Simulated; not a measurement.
# C3H5ClGaN: results and run times by method

C3H5ClGaN has 11 atoms, and is taken here as neutral and with spin multiplicity 1. A run at the CCSD(T)/def2-SVP level (131 basis functions) finished in 10 s, on 2 threads of an Intel Xeon 6975P-C (Granite Rapids). Every run below took under a minute.

Neighbour distances include: Ga–Cl 2.67 Å, Ga–C 1.97 to 2.00 Å, C–Cl 1.83 Å, C–N 1.16 Å. Single points, run with an electronic-structure code. Each run used 2 threads of an Intel Xeon 6975P-C (Granite Rapids).

| Method | Basis | Energy (hartree) | Correlation energy (hartree) | Wall time | Notes |
| --- | --- | --- | --- | --- | --- |
| MP2 | def2-TZVPP (284 functions) | −2554.87304 | −1.10008 | 7.5 s | 18 frozen orbitals |
| CCSD(T) | def2-SVP (131 functions) | −2554.14434 | −0.97383 | 10 s | 18 frozen orbitals |

No cost ratio is given, since the runs differ in settings.

Another geometry was used too. Neighbour distances include: Ga–Cl 2.36 Å, Ga–C 2.02 to 2.05 Å, C–Cl 1.85 Å, C–N 1.15 Å. Single point, run with an electronic-structure code. Settings: def2-SVP (131 functions); no search from other starts. r²SCAN-D4 took 1.5 s on 2 threads of an Intel Xeon 6975P-C (Granite Rapids). Result: energy −2556.44051 hartree, HOMO–LUMO gap 5.73 eV.

The CCSD(T)/def2-SVP run was launched with `dft run input.yaml --threads 2 --pin off --max-ram 5220MiB --events-out events.jsonl --progress --plain --runs-dir runs`.

Times are wall-clock times, each measured once on a host shared with other jobs, which makes it rough. The program was a development build of December 2026, and later builds may differ in speed. Unless noted, its times include a search for a lower state from other starts. Results belong to these settings; their convergence is not shown here.
